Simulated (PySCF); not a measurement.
# What OPBE and ωB97X cost for NaPN

NaPN has 3 atoms, and is taken here with a charge of +1 and with spin multiplicity 1. A run at the ωB97X-D3(BJ)/def2-TZVP level (100 basis functions) needed 1.2 s in PySCF, on 1 thread of an Arm Neoverse V1. Every run below took under ten seconds.

Neighbour distances: P–N 1.48 Å, Na–N 2.27 Å. Single points, computed with PySCF 2.14.0 (with in-house routines). Settings: def2-TZVP (100 functions); density fitting. Each run used 1 thread of an Arm Neoverse V1.

| Method | Energy (hartree) | HOMO–LUMO gap (eV) | Wall time |
| --- | --- | --- | --- |
| OPBE | −558.11878 | 5.18 | 1.6 s |
| ωB97X-D3(BJ) | −558.26048 | 12.05 | 1.2 s |

No cost ratio is given, since the runs differ in settings.

Times are wall-clock times, each measured once on a host shared with other jobs, which makes it rough. The results hold for the settings shown, and need not be converged.
